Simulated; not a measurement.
# How long does r²SCAN take for PI3?

The system is a crystal of composition PI3. A relaxation of cell and atoms at the r²SCAN+rVV10 level (8 atoms, 4×4×4 k mesh) finished in 4.8 min, on 4 threads of an Intel Xeon at 2.5 GHz (Skylake/Cascade Lake). Every run below took under five minutes.

Starting cell: 8 atoms, space group C2/m, edges of 6.895, 6.895 and 7.068 Å, angles of 99°, 99° and 120.1°, 34.51 Å³ per atom. Relaxation of cell and atoms, computed with an electronic-structure code. Settings: plane waves to 500 eV with PAW; a 4×4×4 k mesh; no spin polarisation. r²SCAN+rVV10 took 4.8 min on 4 threads of an Intel Xeon at 2.5 GHz (Skylake/Cascade Lake). Result: relaxed volume 34.98 Å³/atom, gap 1.81 eV.

Starting cell: 8 atoms, space group P1, edges of 6.955, 6.954 and 7.043 Å, angles of 98.6°, 99° and 120.4°, 34.95 Å³ per atom. Relaxation of cell and atoms, run with an electronic-structure code. Settings: plane waves to 420 eV with PAW; a 4×4×4 k mesh; no spin polarisation. PBEsol took 2.5 min on 4 threads of an Intel Xeon at 2.5 GHz (Skylake/Cascade Lake). Result: relaxed volume 34.46 Å³/atom, gap 1.72 eV.

The r²SCAN+rVV10 run was launched with `dft run input.yaml --threads 4 --pin off --max-ram 4608MiB --backend cpu --events-out ev --progress --plain --runs-dir out`.

Times are wall-clock times, each measured once on a host shared with other jobs, which makes it rough. The times of the program are those of a development build of December 2026. Gaps are read on the k mesh, which can miss the band edges. The results hold for the settings shown, and need not be converged.
